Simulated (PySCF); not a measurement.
# C5H6F4 at 3 levels of theory: results, times and hardware

C5H6F4 (SMILES CCC(F)=CC(F)(F)F) has 15 atoms, and is taken here as neutral and with spin multiplicity 1. An NMR calculation at the PBE0/pcSseg-1 level (183 basis functions) needed 21 s in PySCF, on 1 thread of an Arm Neoverse V2.

Neighbour distances: C–F 1.34 Å, C–C 1.33 to 1.53 Å, C–H 1.08 to 1.09 Å. NMR calculations, run with PySCF 2.14.0 (with in-house routines). Settings: density fitting. Hardware for each run: 1 thread of an Arm Neoverse V2.

| Method | Basis | Mean C shielding (ppm) | Mean H shielding (ppm) | HOMO–LUMO gap (eV) | Wall time | Notes |
| --- | --- | --- | --- | --- | --- | --- |
| B97-D | pcSseg-1 (183 functions) | 89.4 | 29.57 | 5.33 | 27 s |  |
| KT3 | def2-SVP (156 functions) | 108.0 | 29.77 | 5.36 | 22 s |  |
| PBE0 | pcSseg-1 (183 functions) | 93.5 | 29.43 | 7.54 | 21 s | also field gradients |

No ratio to B97-D/pcSseg-1 is drawn for PBE0/pcSseg-1, since the runs differ in settings.

Each time is the wall time of a single run on a shared host, where other jobs can slow it. The results hold for the settings shown, and need not be converged.
